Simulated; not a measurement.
# What PBE and PBE-QIDH cost for W3P3

W3P3 has 6 atoms, and is taken here with a charge of +1 and with spin multiplicity 1. A run at the PBE-QIDH/def2-mTZVP level (174 basis functions) needed 7.5 s, on 4 threads of an Arm Neoverse V2. Every run below took under a minute.

Neighbour distances: W–W 2.39 to 2.47 Å, W–P 2.34 to 2.47 Å. Single points, computed with an electronic-structure code. Settings: no search from other starts; core potential. Hardware for each run: 4 threads of an Arm Neoverse V2.

| Method | Basis | Energy (hartree) | HOMO–LUMO gap (eV) | Wall time | Notes |
| --- | --- | --- | --- | --- | --- |
| PBE-D4 | def2-TZVP (231 functions) | −1224.91390 | 0.78 | 3.7 s | started from an earlier run |
| r²SCAN-D4 | def2-TZVP (231 functions) | −1225.23931 | 0.96 | 10 s | started from an earlier run |
| PBE0-D4 | def2-TZVP (231 functions) | −1224.78826 | 2.24 | 7.0 s |  |
| PBE-QIDH | def2-mTZVP (174 functions) | −1223.91390 | – | 7.5 s | 15 frozen orbitals |

No ratio to PBE-D4/def2-TZVP is drawn for r²SCAN-D4/def2-TZVP, PBE0-D4/def2-TZVP or PBE-QIDH/def2-mTZVP, because of different settings or a start from an earlier run.

The PBE-QIDH/def2-mTZVP run was launched with `dft run in.yaml --threads 4 --pin off --events-out ev --progress --plain --max-ram 4787MiB`.

Times are wall-clock times, each measured once on a host shared with other jobs, which makes it rough. The times of the program are those of a development build of December 2026. Results belong to these settings; their convergence is not shown here.
